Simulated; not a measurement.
# Mo18S36: results and run times by method

The system is a supercell of composition Mo18S36. A run at the HSE06 level (54 atoms, 2×2×1 k mesh) needed 3.4 min, on 8 threads of an Intel Xeon Platinum 8488C (Sapphire Rapids). Every run below took under five minutes.

Cell: 54 atoms, edges of 9.507, 9.507 and 12.324 Å, angles of 90°, 90° and 120°, 17.86 Å³ per atom. Single points with analysis of states, run with an electronic-structure code. Settings: plane waves to 420 eV with PAW; a 2×2×1 k mesh; no spin polarisation. Each run used 8 threads of an Intel Xeon Platinum 8488C (Sapphire Rapids).
- PBE: 8.9 s; gap 0.89 eV
- HSE06: 3.4 min; gap 1.45 eV

No cost ratio is given, since the runs differ in settings. The gap is 0.56 eV wider with HSE06 than with PBE.

The HSE06 run was launched with `dft run input.yaml --threads 8 --pin off --max-ram 49152MiB --backend cpu --events-out ev --progress --plain --runs-dir out`.

Each time is the wall time of a single run on a shared host, where other jobs can slow it. The program was a development build of December 2026, and later builds may differ in speed. Gaps lie between the cell's highest filled and lowest empty level on the k mesh. Results belong to these settings; their convergence is not shown here.
